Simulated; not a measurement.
# BeHBr: results and run times by method

BeHBr has 3 atoms, and is taken here with a charge of +1 and with spin multiplicity 2. A run at the CCSDT(Q)/cc-pVDZ level (46 basis functions) finished in 16 s, on 1 thread of an AMD EPYC 7B13 (Zen 3). Every run below took under a minute.

Neighbour distances: Be–Br 2.08 Å, Be–H 1.54 Å. Single points, run with an electronic-structure code. Hardware for each run: 1 thread of an AMD EPYC 7B13 (Zen 3).

| Method | Basis | Energy (hartree) | Correlation energy (hartree) | Wall time | Notes |
| --- | --- | --- | --- | --- | --- |
| PBE | cc-pVDZ (46 functions) | −2588.67917 | – | 0.94 s | unrestricted |
| r²SCAN | cc-pVDZ (46 functions) | −2589.07363 | – | 2.5 s | unrestricted; also forces |
| HF | cc-pVDZ (46 functions) | −2587.24840 | – | 0.69 s | unrestricted |
| B3LYP | cc-pVDZ (46 functions) | −2589.13133 | – | 1.4 s | unrestricted |
| CAM-B3LYP | cc-pVDZ (46 functions) | −2589.19916 | – | 1.8 s | unrestricted |
| ωB97X-V | cc-pVDZ (46 functions) | −2588.84965 | – | 4.9 s | unrestricted |
| B2PLYP | cc-pVDZ (46 functions) | −2588.64084 | – | 1.7 s | 15 frozen orbitals; unrestricted |
| MP2 | def2-SVP (46 functions) | −2587.19433 | −0.25360 | 2.0 s | 9 frozen orbitals; unrestricted; density fitting; also forces |
| RPA@PBE | cc-pVDZ (46 functions) | −2587.49752 | −0.26828 | 1.4 s | 15 frozen orbitals; unrestricted |
| MRCISD+Q(9,5) | cc-pVDZ (46 functions) | −2587.41622 | – | 1.3 s | frozen core; restricted open-shell |
| CCSD | cc-pVDZ (46 functions) | −2587.43203 | −0.18364 | 15 s | no frozen orbitals; unrestricted |
| CCSD(T) | cc-pVDZ (46 functions) | −2587.41691 | −0.16851 | 6.5 s | 15 frozen orbitals; unrestricted; also forces |
| CCSDT(Q) | cc-pVDZ (46 functions) | −2587.41814 | −0.16975 | 16 s | 15 frozen orbitals; unrestricted |

No ratio to PBE/cc-pVDZ is drawn for the higher levels, because of different settings or searches for a lower state. CCSDT(Q)/cc-pVDZ lies 1.23 millihartree below CCSD(T)/cc-pVDZ.

The CCSDT(Q)/cc-pVDZ run was launched with `dft run in.yaml --threads 1 --pin off --events-out ev --progress --plain --max-ram 2393MiB`.

Times are wall-clock times, each measured once on a shared host, where other jobs can slow it. The program was a development build of December 2026, and later builds may differ in speed. Unless noted, its times include a search for a lower state from other starts. Results belong to these settings; their convergence is not shown here.
